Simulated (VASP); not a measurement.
The cost of calculations on Zn2Se2

The system is a sheet of composition Zn2Se2. A run at the G₀W₀+BSE@PBE level (4 atoms, 8×8×1 k mesh) finished in 18 min in VASP, with 4 MPI ranks on an Intel Xeon 6975P-C (Granite Rapids).

Cell: 4 atoms, edges of 4.108, 4.108 and 18.990 Å, angles of 90°. Single points, run with VASP 6.6.1. Settings: no spin polarisation.

Method        Basis                       k mesh  Gap (eV)  Lowest direct exciton (eV)  Largest force (eV/Å)  Wall time  Hardware                                               Notes
AM05          PAW (Se, Zn), 400 eV        4×4×1   0.37      –                           0.410                 7.8 min    1 MPI rank, Intel Xeon Platinum 8259CL (Cascade Lake)  also forces
G₀W₀+BSE@PBE  PAW (Se_GW, Zn_GW), 330 eV  8×8×1   4.12      3.23                        –                     18 min     4 MPI ranks, Intel Xeon 6975P-C (Granite Rapids)       178 bands; screening to 80 eV; BSE over 1 filled and 2 empty bands; PRECFOCK = Fast in GW

No cost ratio is given, since the runs differ in hardware and settings. The 4.12 eV of G₀W₀+BSE@PBE is a quasiparticle gap; its starting point has 2.13 eV. The exciton of G₀W₀+BSE@PBE is to be compared with that run's direct quasiparticle gap of 4.12 eV. The time of AM05 includes a first step with PBE, which took 38 s. Of the 18 min for G₀W₀+BSE@PBE, the GW step itself took 9.5 min and the BSE step took 4.5 s. A busy host probably lengthened the run of G₀W₀+BSE@PBE.

Each step of the G₀W₀+BSE@PBE run was launched with:
    mpirun -np 4 vasp_std > vasp.out

Each time is the wall time of a single run on a host shared with other jobs, which makes it rough. Gaps are read on the k mesh, which can miss the band edges. Results belong to these settings; their convergence is not shown here.
